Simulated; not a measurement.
# The cost of calculations on CH4ClNOSi

CH4ClNOSi has 9 atoms, and is taken here with a charge of +1 and with spin multiplicity 2. A run at the ωB97M-V/cc-pVDZ level (98 basis functions) finished in 19 s, on 4 threads of an Arm Neoverse V1. Every run below took under a minute.

Neighbour distances include: C–Cl 1.75 Å, Si–N 1.73 Å, C–O 1.33 Å, C–N 1.24 Å. Single point with forces, computed with an electronic-structure code. Settings: cc-pVDZ (98 functions); unrestricted; scalar-relativistic. ωB97M-V took 19 s on 4 threads of an Arm Neoverse V1. Result: energy −921.60043 hartree.

Another geometry was used too. Neighbour distances include: C–Cl 1.69 Å, Si–N 1.80 Å, C–O 1.21 Å, C–N 1.38 Å. The geometry need not be a minimum. Single point with forces, run with an electronic-structure code. Settings: def2-SVP (98 functions); unrestricted. revPBE0-D3(BJ) took 12 s on 4 threads of an Arm Neoverse V1. Result: energy −919.20341 hartree.

The ωB97M-V/cc-pVDZ run was launched with `dft run in.yaml --threads 4 --pin off --events-out ev --progress --plain --max-ram 10444MiB`.

Times are wall-clock times, each measured once on a host shared with other jobs, which makes it rough. The times of the program are those of a development build of December 2026. Unless noted, its times include a search for a lower state from other starts. The results hold for the settings shown, and need not be converged.
